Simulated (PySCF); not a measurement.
C5H10B2Cl2: results and run times by method

C5H10B2Cl2 (SMILES ClB(Cl)C1BCCCC1) has 19 atoms, and is taken here as neutral and with spin multiplicity 1. An NMR calculation at the PBE0/pcSseg-1 level (217 basis functions) took 81 s in PySCF, on 1 thread of an Arm Neoverse N1. Every run below took under five minutes.

Neighbour distances include: B–Cl 1.76 Å, C–C 1.52 to 1.54 Å, B–C 1.56 to 1.58 Å, C–H 1.10 to 1.11 Å. NMR calculations, computed with PySCF 2.14.0 (with in-house routines). Settings: pcSseg-1 (217 functions); density fitting. Each run used 1 thread of an Arm Neoverse N1.

Method  Mean C shielding (ppm)  Mean H shielding (ppm)  HOMO–LUMO gap (eV)  Wall time  Notes
B97-2   150.3                   29.03                   6.30                70 s
PBE0    150.3                   28.88                   6.53                81 s       also field gradients

No cost ratio is given, since the runs differ in settings.

Each time is the wall time of a single run on a host shared with other jobs, which makes it rough. Results belong to these settings; their convergence is not shown here.
